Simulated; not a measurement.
# SiPNH6Se at 11 levels of theory: results, times and hardware

SiPNH6Se (SMILES N[SiH](P)[SeH]) has 10 atoms, and is taken here as neutral and with spin multiplicity 1. A run at the CCSD(T)/def2-TZVPP level (247 basis functions) took 2.2 min, on 4 threads of an Arm Neoverse V2. Every run below took under five minutes.

Neighbour distances include: Si–Se 2.30 Å, Si–P 2.25 Å, Si–N 1.71 Å, Se–H 1.47 Å. Single points, computed with an electronic-structure code. Each run used 4 threads of an Arm Neoverse V2.

| Method | Basis | Energy (hartree) | Correlation energy (hartree) | HOMO–LUMO gap (eV) | Dipole (D) | Wall time | Notes |
| --- | --- | --- | --- | --- | --- | --- | --- |
| LDA | def2-TZVPP (247 functions) | −3084.54362 | – | 4.62 | – | 1.1 s |  |
| BLYP-D4 | def2-TZVPP (247 functions) | −3090.89273 | – | 4.58 | – | 2.0 s |  |
| B97M-V | def2-TZVPP (247 functions) | −3090.26403 | – | 5.14 | – | 9.0 s |  |
| r²SCAN-D4 | def2-TZVPP (247 functions) | −3090.77957 | – | 5.22 | 2.75 | 4.4 s | also forces |
| HSE06-D4 | def2-TZVPP (247 functions) | −3090.26558 | – | 5.89 | – | 3.3 s |  |
| PBE0-D4 | def2-TZVPP (247 functions) | −3090.27980 | – | 6.67 | – | 3.0 s |  |
| ωB97X-V | def2-TZVPP (247 functions) | −3090.53312 | – | 10.96 | – | 7.5 s |  |
| B2PLYP | def2-TZVPP (247 functions) | −3090.19885 | – | – | – | 5.5 s | 20 frozen orbitals |
| MP2 | def2-QZVPP (466 functions) | −3088.75395 | −1.11379 | – | – | 20 s | 20 frozen orbitals |
| RPA@PBE | def2-TZVPP (247 functions) | −3088.79359 | −1.28288 | – | – | 4.6 s | 20 frozen orbitals |
| CCSD(T) | def2-TZVPP (247 functions) | −3088.42266 | −0.85167 | – | – | 2.2 min | 20 frozen orbitals |

On like hardware and at like settings, B2PLYP/def2-TZVPP took about 4.8 times as long as LDA/def2-TZVPP, RPA@PBE/def2-TZVPP about 4.0 times and CCSD(T)/def2-TZVPP about 120 times. No ratio to LDA/def2-TZVPP is drawn for r²SCAN-D4/def2-TZVPP or MP2/def2-QZVPP, since the runs differ in settings.

The CCSD(T)/def2-TZVPP run was launched with `dft run in.yaml --threads 4 --pin off --events-out ev --progress --plain --max-ram 10444MiB`.

Each time is the wall time of a single run on a host shared with other jobs, which makes it rough. The times of the program are those of a development build of December 2026. Unless noted, its times include a search for a lower state from other starts. The results hold for the settings shown, and need not be converged.
